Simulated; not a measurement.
# Timings for Ge4F8: PBE, PBE0 and more

Ge4F8 has 12 atoms, and is taken here as neutral and with spin multiplicity 1. A run at the PBE0-D4/def2-TZVP level (440 basis functions) needed 22 s, on 4 threads of an Intel Xeon 6975P-C (Granite Rapids), building on an earlier run. Every run below took under a minute.

Neighbour distances: Ge–Ge 2.64 to 2.72 Å, Ge–F 1.76 Å. Single points, run with an electronic-structure code. Settings: def2-TZVP (440 functions); no search from other starts; started from an earlier run. Each one ran with 4 threads of an Intel Xeon 6975P-C (Granite Rapids).

| Method | Energy (hartree) | HOMO–LUMO gap (eV) | Dipole (D) | Wall time | Notes |
| --- | --- | --- | --- | --- | --- |
| PBE-D4 | −9105.49408 | 1.41 | 0.06 | 6.5 s | also forces |
| r²SCAN-D4 | −9107.10679 | 1.50 | – | 8.5 s |  |
| PBE0-D4 | −9105.64976 | 2.52 | – | 22 s |  |

No ratio to PBE-D4 is drawn for r²SCAN-D4 or PBE0-D4, since the runs differ in settings.

The PBE0-D4 run was launched with `dft run in.yaml --threads 4 --pin off --events-out ev --progress --plain --max-ram 6963MiB`.

Each time is the wall time of a single run on a shared host, where other jobs can slow it. The times of the program are those of a development build of December 2026. The results hold for the settings shown, and need not be converged.
